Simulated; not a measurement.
# The cost of calculations on C2H7BOS

C2H7BOS (SMILES COB(C)S) has 12 atoms, and is taken here as neutral and with spin multiplicity 1. A run at the CCSD(T)/def2-TZVPP level (264 basis functions) took 1.7 min, on 4 threads of an AMD EPYC 9B14.

Neighbour distances include: B–S 1.83 Å, C–O 1.41 Å, B–O 1.35 Å, B–C 1.57 Å. Single points, run with an electronic-structure code. Each run used 4 threads of an AMD EPYC 9B14.

| Method | Basis | Energy (hartree) | Correlation energy (hartree) | HOMO–LUMO gap (eV) | Dipole (D) | Wall time | Notes |
| --- | --- | --- | --- | --- | --- | --- | --- |
| LDA | def2-TZVPP (264 functions) | −575.90073 | – | 5.71 | – | 1.0 s |  |
| BLYP-D4 | def2-TZVPP (264 functions) | −578.79733 | – | 5.79 | – | 1.5 s |  |
| B97M-V | def2-TZVPP (264 functions) | −578.74879 | – | 6.56 | – | 4.9 s |  |
| r²SCAN-D4 | def2-TZVPP (264 functions) | −578.72767 | – | 6.43 | 0.11 | 3.0 s | also forces |
| HSE06-D4 | def2-TZVPP (264 functions) | −578.49090 | – | 7.23 | – | 2.1 s |  |
| PBE0-D4 | def2-TZVPP (264 functions) | −578.50917 | – | 8.02 | – | 2.1 s |  |
| r²SCAN0-D4 | def2-TZVPP (264 functions) | −578.70546 | – | 8.42 | – | 3.2 s |  |
| B2PLYP | def2-TZVPP (264 functions) | −578.57775 | – | – | – | 3.8 s | 9 frozen orbitals |
| MP2 | def2-QZVPP (508 functions) | −578.00690 | −0.92940 | – | – | 15 s | 9 frozen orbitals |
| RPA@PBE | def2-TZVPP (264 functions) | −578.44318 | −1.44105 | – | – | 3.8 s | 9 frozen orbitals |
| CCSD(T) | def2-TZVPP (264 functions) | −578.01104 | −0.95327 | – | – | 1.7 min | 9 frozen orbitals |

At the same numerical settings on the same kind of machine, B2PLYP/def2-TZVPP took about 3.8 times as long as LDA/def2-TZVPP, RPA@PBE/def2-TZVPP about 3.8 times and CCSD(T)/def2-TZVPP about 100 times. No ratio to LDA/def2-TZVPP is drawn for r²SCAN-D4/def2-TZVPP or MP2/def2-QZVPP, since the runs differ in settings.

Another geometry was used too. Neighbour distances include: B–S 1.92 Å, C–O 1.41 Å, B–O 1.33 Å, B–C 1.59 Å. The geometry need not be a minimum. Single point, run with an electronic-structure code. Settings: STO-3G (36 functions). CCSDT (9 frozen orbitals) took 1.8 s on 4 threads of an AMD EPYC 9B14. Result: energy −570.62902 hartree, correlation energy −0.27681 hartree.

The CCSD(T)/def2-TZVPP run was launched with `dft run in.yaml --threads 4 --pin off --events-out ev --progress --plain --max-ram 10444MiB`.

Times are wall-clock times, each measured once on a shared host, where other jobs can slow it. The times of the program are those of a development build of December 2026. Unless noted, its times include a search for a lower state from other starts. Results belong to these settings; their convergence is not shown here.
